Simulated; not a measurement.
# The cost of calculations on YCu3

The system is a crystal of composition YCu3. A run at the r²SCAN level (4 atoms, 8×8×8 k mesh) took 16 s, on 2 threads of an Arm Neoverse N1.

Cell: 4 atoms, space group Pm-3m, edges of 4.088 Å, angles of 90°, 17.08 Å³ per atom. Single points with forces, stress and populations, run with an electronic-structure code. Settings: an 8×8×8 k mesh; no spin polarisation. Hardware for each run: 2 threads of an Arm Neoverse N1.
- LDA (plane waves to 420 eV with PAW): 6.4 s; no gap, pressure −8.1 GPa
- PBEsol (plane waves to 420 eV with PAW): 6.4 s; no gap, pressure −4.7 GPa
- r²SCAN (plane waves to 500 eV with PAW; also fields on a grid): 16 s; no gap, pressure −2.4 GPa

No ratio to LDA is drawn for r²SCAN, since the runs differ in settings.

The r²SCAN run was launched with `dft run input.yaml --threads 2 --pin off --max-ram 2662MiB --backend cpu --events-out ev --progress --plain --runs-dir out`.

Times are wall-clock times, each measured once on a shared host, where other jobs can slow it. The times of the program are those of a development build of December 2026. Results belong to these settings; their convergence is not shown here.
